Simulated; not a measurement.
# What HF and r²SCAN cost for CH3AlSiSn

CH3AlSiSn has 7 atoms, and is taken here as neutral and with spin multiplicity 1. A run at the r²SCAN-D4/def2-SVP level (91 basis functions) took 3.9 s, on 1 thread of an Arm Neoverse V1. Every run below took under ten seconds.

Neighbour distances include: Sn–Si 2.58 Å, Al–Sn 2.71 Å, Sn–C 2.36 Å, Si–C 1.85 Å. Single points, run with an electronic-structure code. Each one ran with 1 thread of an Arm Neoverse V1.

| Method | Basis | Energy (hartree) | Wall time | Notes |
| --- | --- | --- | --- | --- |
| r²SCAN-D4 | def2-SVP (91 functions) | −785.86651 | 3.9 s | no search from other starts; core potential |
| HF | STO-3G (53 functions) | −6526.92313 | 0.91 s |  |

No ratio is drawn from the two times, since the runs differ in settings.

The r²SCAN-D4/def2-SVP run was launched with `dft run input.yaml --threads 1 --pin off --max-ram 2610MiB --events-out events.jsonl --progress --plain --runs-dir runs`.

Each time is the wall time of a single run on a shared host, where other jobs can slow it. The times of the program are those of a development build of December 2026. Unless noted, its times include a search for a lower state from other starts. Results belong to these settings; their convergence is not shown here.
